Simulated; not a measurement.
# Be2H2: results and run times by method

Be2H2 has 4 atoms, and is taken here as neutral and with spin multiplicity 3, which need not be its ground state. A run at the full CI/cc-pVDZ level (38 basis functions) needed 1.8 min, on 1 thread of an Arm Neoverse N1. Every run below took under five minutes.

Neighbour distances: Be–Be 2.11 Å, Be–H 1.35 Å. Single points, computed with an electronic-structure code. Hardware for each run: 1 thread of an Arm Neoverse N1.

| Method | Basis | Energy (hartree) | Correlation energy (hartree) | Wall time | Notes |
| --- | --- | --- | --- | --- | --- |
| PBE | cc-pVDZ (38 functions) | −30.44428 | – | 2.3 s | unrestricted |
| B97M-V | cc-pVDZ (38 functions) | −30.55633 | – | 8.5 s | unrestricted |
| r²SCAN | cc-pVDZ (38 functions) | −30.49845 | – | 4.9 s | unrestricted; also forces |
| HF | cc-pVDZ (38 functions) | −30.29766 | – | 0.24 s | unrestricted |
| B3LYP | cc-pVDZ (38 functions) | −30.53455 | – | 2.2 s | unrestricted |
| PBE0 | cc-pVDZ (38 functions) | −30.46017 | – | 2.0 s | unrestricted; also forces |
| r²SCAN0 | cc-pVDZ (38 functions) | −30.49840 | – | 3.8 s | unrestricted |
| B2PLYP | cc-pVDZ (38 functions) | −30.46797 | – | 2.0 s | 2 frozen orbitals; unrestricted |
| RPA@PBE | cc-pVDZ (38 functions) | −30.46590 | −0.18352 | 2.9 s | 2 frozen orbitals; unrestricted |
| CCSD(T) | cc-pVDZ (38 functions) | −30.38517 | −0.08751 | 1.9 s | 2 frozen orbitals; unrestricted; also forces |
| CCSDT | def2-mTZVP (28 functions) | −30.36808 | −0.08715 | 38 s | no frozen orbitals; restricted open-shell; also forces |
| CCSDT(Q) | cc-pVDZ (38 functions) | −30.38587 | −0.08821 | 10 s | 2 frozen orbitals; unrestricted |
| full CI | cc-pVDZ (38 functions) | −30.38586 | – | 1.8 min | 2 frozen orbitals; restricted open-shell |

No ratio to PBE/cc-pVDZ is drawn for the higher levels, because of different settings or searches for a lower state. CCSDT(Q)/cc-pVDZ lies 0.70 millihartree below CCSD(T)/cc-pVDZ.

The full CI/cc-pVDZ run was launched with `dft run in.yaml --threads 1 --pin off --events-out ev --progress --plain --max-ram 2393MiB`.

Each time is the wall time of a single run on a host shared with other jobs, which makes it rough. The program was a development build of December 2026, and later builds may differ in speed. Unless noted, its times include a search for a lower state from other starts. The results hold for the settings shown, and need not be converged.
